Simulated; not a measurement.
# The cost of calculations on CH3AlFSi

CH3AlFSi (SMILES [F][AlH-]1[CH][SiH+]1) has 7 atoms, and is taken here as neutral and with spin multiplicity 2. A run at the r²SCAN-D4/def2-SVP level (79 basis functions) took 4.8 s, on 1 thread of an Intel Xeon Platinum 8259CL (Cascade Lake).

Neighbour distances include: Al–Si 2.54 Å, Al–F 1.66 Å, Si–C 1.80 Å, Al–C 1.99 Å. Single points, run with an electronic-structure code. Settings: unrestricted. Hardware for each run: 1 thread of an Intel Xeon Platinum 8259CL (Cascade Lake).

| Method | Basis | Energy (hartree) | Wall time | Notes |
| --- | --- | --- | --- | --- |
| r²SCAN-D4 | def2-SVP (79 functions) | −671.23278 | 4.8 s | no search from other starts |
| HF | STO-3G (31 functions) | −661.68579 | 0.56 s |  |

No cost ratio is given, since the runs differ in settings. ⟨S²⟩ of the unrestricted determinant reaches 1.11, against 0.75 for a pure spin state.

The r²SCAN-D4/def2-SVP run was launched with `dft run input.yaml --threads 1 --pin off --max-ram 2610MiB --events-out events.jsonl --progress --plain --runs-dir runs`.

Times are wall-clock times, each measured once on a host shared with other jobs, which makes it rough. The program was a development build of December 2026, and later builds may differ in speed. Unless noted, its times include a search for a lower state from other starts. The results hold for the settings shown, and need not be converged.
